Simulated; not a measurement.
# Mg3Mn at 2 levels of theory: results, times and hardware

The system is a crystal of composition Mg3Mn. A run at the r²SCAN level (4 atoms, 10×10×10 k mesh) finished in 17 s, on 1 thread of an Arm Neoverse V2. Every run below took under a minute.

Cell: 4 atoms, space group Fm-3m, edges of 4.811 Å, angles of 60°, 19.69 Å³ per atom. Single points with forces and stress, computed with an electronic-structure code. Settings: a 10×10×10 k mesh; no spin polarisation. Each run used 1 thread of an Arm Neoverse V2.

| Method | Basis | Gap (eV) | Pressure (GPa) | Wall time | Notes |
| --- | --- | --- | --- | --- | --- |
| PBE | PAW, 420 eV | none | −4.9 | 5.1 s |  |
| r²SCAN | PAW, 500 eV | none | −5.4 | 17 s | also fields on a grid |

No ratio is drawn from the two times, since the runs differ in settings.

The r²SCAN run was launched with `dft run input.yaml --threads 1 --pin off --max-ram 2560MiB --backend cpu --events-out ev --progress --plain --runs-dir out`.

Each time is the wall time of a single run on a shared host, where other jobs can slow it. The times of the program are those of a development build of December 2026. Results belong to these settings; their convergence is not shown here.
